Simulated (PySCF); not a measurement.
BiN3H6 at 5 levels of theory: results, times and hardware

BiN3H6 has 10 atoms, and is taken here as neutral and with spin multiplicity 1. A run at the CAM-B3LYP level (98 basis functions) took 5.0 s in PySCF, on 2 threads of an Arm Neoverse V2, building on an earlier run. Every run below took under five minutes.

Neighbour distances: Bi–N 2.26 Å, N–H 1.02 Å. Single points with forces, run with PySCF 2.14.0. Settings: Bi def2-SVP with ECP60, N def2-SVP, H def2-SVP (98 functions); density fitting; started from an earlier run. Each run used 2 threads of an Arm Neoverse V2.

Method     Energy (hartree)  HOMO–LUMO gap (eV)  Wall time
PBE        −381.95117        –                   43 s
revPBE     −382.15404        –                   43 s
TPSS       −382.08155        –                   72 s
CAM-B3LYP  −382.09468        3.46                5.0 s
ωB97X      −382.19588        5.47                5.0 s

No ratio to PBE is drawn for TPSS, CAM-B3LYP or ωB97X, because of a start from an earlier run.

The CAM-B3LYP run was launched with:
    OMP_NUM_THREADS=2 python run.py

Each time is the wall time of a single run on a shared host, where other jobs can slow it. The results hold for the settings shown, and need not be converged.
